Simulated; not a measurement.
Timings for AlSi8O16: PBE, HSE06 and more

The system is a supercell of composition AlSi8O16 with a charge of +1 per cell. A run at the HSE06 level (25 atoms, 1×1×1 shifted k mesh) took 14 s, on 8 threads of an Arm Neoverse V1, building on an earlier run. Every run below took under a minute.

Cell: 25 atoms, edges of 8.726, 8.726 and 7.186 Å, angles of 65.7°, 65.7° and 48.6°, 14.65 Å³ per atom. Single points with forces, computed with an electronic-structure code. Settings: a 1×1×1 shifted k mesh; no spin polarisation.

Method  Basis                         Gap (eV)  Largest force (eV/Å)  Wall time  Hardware                                            Notes
PBE     PAW (an earlier set), 550 eV  3.84      0.026                 2.8 s      8 threads, Arm Neoverse V1
r²SCAN  PAW (an earlier set), 500 eV  4.11      0.297                 4.7 s      8 threads, Arm Neoverse V1
HSE06   PAW (an earlier set), 420 eV  4.87      0.355                 14 s       8 threads, Arm Neoverse V1                          started from an earlier run; also populations and analysis of states
HSE06   PAW (an earlier set), 420 eV  4.87      0.355                 5.3 s      1 × NVIDIA H100 + 2 threads, AMD EPYC 7R13 (Zen 3)  started from an earlier run; also populations and analysis of states

No ratio to PBE is drawn for r²SCAN, HSE06 (CPU) or HSE06 (GPU), since the runs differ in hardware or settings.

The HSE06 (CPU) run was launched with:
    dft run input.yaml --threads 8 --pin off --max-ram 19783MiB --backend cpu --events-out ev --progress --plain --runs-dir out

Times are wall-clock times, each measured once on a shared host, where other jobs can slow it. Other jobs may have used the GPU too. The program was a development build of December 2026, and later builds may differ in speed. Gaps lie between the cell's highest filled and lowest empty level on the k mesh. The 1×1×1 mesh is coarse, and a denser one would cost more. Results belong to these settings; their convergence is not shown here.
